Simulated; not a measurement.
# Mo2S2: results and run times by method

Mo2S2 has 4 atoms, and is taken here as neutral and with spin multiplicity 1. A run at the PBE0-D4/def2-TZVP level (154 basis functions) finished in 8.0 s, on 4 threads of an Arm Neoverse V2, building on an earlier run.

Neighbour distances: Mo–Mo 2.54 Å, Mo–S 2.23 to 2.36 Å. Single points, computed with an electronic-structure code. Settings: def2-TZVP (154 functions); no search from other starts; core potential; started from an earlier run. Each run used 4 threads of an Arm Neoverse V2.
- PBE-D4: 1.8 s; energy −932.58341 hartree, HOMO–LUMO gap 0.30 eV
- r²SCAN-D4: 4.4 s; energy −932.83932 hartree, HOMO–LUMO gap 0.60 eV
- PBE0-D4: 8.0 s; energy −932.50037 hartree, HOMO–LUMO gap 2.18 eV

No ratio to PBE-D4 is drawn for r²SCAN-D4 or PBE0-D4, because of a start from an earlier run.

The PBE0-D4 run was launched with `dft run in.yaml --threads 4 --pin off --events-out ev --progress --plain --max-ram 3916MiB`.

Each time is the wall time of a single run on a host shared with other jobs, which makes it rough. The times of the program are those of a development build of December 2026. The results hold for the settings shown, and need not be converged.
